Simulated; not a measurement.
# Timings for Ta3Sb: PBE and r²SCAN

The system is a crystal of composition Ta3Sb. A run at the r²SCAN level (8 atoms, 6×6×6 k mesh) finished in 33 s, on 1 thread of an Arm Neoverse V2.

Starting cell: 8 atoms, space group P6_3/mmc, edges of 4.839, 4.839 and 8.511 Å, angles of 90°, 90° and 120°, 21.57 Å³ per atom. Relaxation of cell and atoms, computed with an electronic-structure code. Settings: plane waves to 420 eV with PAW; a 4×4×2 k mesh; no spin polarisation. PBE took 45 s on 1 thread of an Arm Neoverse V2. Result: relaxed volume 25.77 Å³/atom, no gap.

Another cell: 8 atoms, space group P6_3/mmc, edges of 5.928, 5.928 and 4.979 Å, angles of 90°, 90° and 120°, 18.94 Å³ per atom. Single point with forces and stress, run with an electronic-structure code. Settings: plane waves to 500 eV with PAW; a 6×6×6 k mesh; no spin polarisation. r²SCAN took 33 s on 1 thread of an Arm Neoverse V2. Result: no gap, pressure −2.9 GPa, largest force 0.090 eV/Å.

The r²SCAN run was launched with `dft run input.yaml --threads 1 --pin off --max-ram 2560MiB --backend cpu --events-out ev --progress --plain --runs-dir out`.

Times are wall-clock times, each measured once on a shared host, where other jobs can slow it. The times of the program are those of a development build of December 2026. The results hold for the settings shown, and need not be converged.
